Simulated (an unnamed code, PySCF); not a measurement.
# The cost of calculations on C5H9AlN2

C5H9AlN2 (SMILES CC#[N+][AlH2-][CH](C)C#N) has 17 atoms, and is taken here as neutral and with spin multiplicity 1. A run at the CCSD(T)/def2-SVP level (161 basis functions) finished in 59 s in the unnamed code, on 4 threads of an Arm Neoverse V1.

Neighbour distances include: Al–N 2.02 Å, Al–C 2.07 Å, C–N 1.15 to 1.17 Å, C–C 1.45 to 1.55 Å. Single points, run with the unnamed code. Hardware for each run: 4 threads of an Arm Neoverse V1.
- MP2 (def2-TZVPP, 385 functions; 12 frozen orbitals): 15 s; energy −546.82005 hartree, correlation energy −1.28880 hartree
- CCSD(T) (def2-SVP, 161 functions; 12 frozen orbitals): 59 s; energy −546.26884 hartree, correlation energy −1.16512 hartree

No cost ratio is given, since the runs differ in settings.

Another geometry was used too. Neighbour distances include: Al–N 1.98 Å, Al–C 2.08 Å, C–N 1.15 Å, C–C 1.41 to 1.54 Å. NMR calculation with field gradients, run with PySCF 2.14.0 (with in-house routines). Settings: pcSseg-1 (188 functions); density fitting; PBE0. Result: mean C shielding 125.8 ppm, mean H shielding 29.07 ppm, HOMO–LUMO gap 6.34 eV.

Another geometry was used too. Neighbour distances include: Al–N 1.97 Å, Al–C 2.08 Å, C–N 1.15 Å, C–C 1.41 to 1.54 Å. Single point, computed with the unnamed code. Settings: def2-SVP (161 functions); no search from other starts. r²SCAN-D4 took 2.4 s on 4 threads of an Arm Neoverse V1. Result: energy −547.35745 hartree.

The CCSD(T)/def2-SVP run was launched with `dft run input.yaml --threads 4 --pin off --max-ram 7830MiB --events-out events.jsonl --progress --plain --runs-dir runs`.

Times are wall-clock times, each measured once on a shared host, where other jobs can slow it. The unnamed code was a development build of December 2026, and later builds may differ in speed. Unless noted, its times include a search for a lower state from other starts. Results belong to these settings; their convergence is not shown here.
